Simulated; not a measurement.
# How long does CCSD(T) take for C5H4BN3?

C5H4BN3 (SMILES Bc1cncc(C#N)n1) has 13 atoms, and is taken here as neutral and with spin multiplicity 1. A run at the CCSD(T)/def2-SVP level (146 basis functions) needed 1.7 min, on 2 threads of an Intel Xeon at 2.5 GHz (Skylake/Cascade Lake). Every run below took under five minutes.

Neighbour distances include: C–N 1.16 to 1.35 Å, C–C 1.41 to 1.45 Å, B–C 1.56 Å, C–H 1.10 Å. Single points, computed with an electronic-structure code. Each one ran with 2 threads of an Intel Xeon at 2.5 GHz (Skylake/Cascade Lake).
- MP2 (def2-TZVPP, 335 functions; 9 frozen orbitals): 48 s; energy −381.22291 hartree, correlation energy −1.43107 hartree
- CCSD(T) (def2-SVP, 146 functions; 9 frozen orbitals): 1.7 min; energy −380.63273 hartree, correlation energy −1.26890 hartree

No ratio is drawn from the two times, since the runs differ in settings.

Another geometry was used too. Neighbour distances include: C–N 1.15 to 1.34 Å, C–C 1.40 to 1.42 Å, B–C 1.56 Å, C–H 1.08 Å. Single point, computed with an electronic-structure code. Settings: def2-SVP (146 functions); no search from other starts. r²SCAN-D4 took 5.1 s on 2 threads of an Intel Xeon at 2.5 GHz (Skylake/Cascade Lake). Result: energy −381.47357 hartree, HOMO–LUMO gap 2.71 eV.

The CCSD(T)/def2-SVP run was launched with `dft run input.yaml --threads 2 --pin off --max-ram 5220MiB --events-out events.jsonl --progress --plain --runs-dir runs`.

Each time is the wall time of a single run on a shared host, where other jobs can slow it. The program was a development build of December 2026, and later builds may differ in speed. Unless noted, its times include a search for a lower state from other starts. Results belong to these settings; their convergence is not shown here.
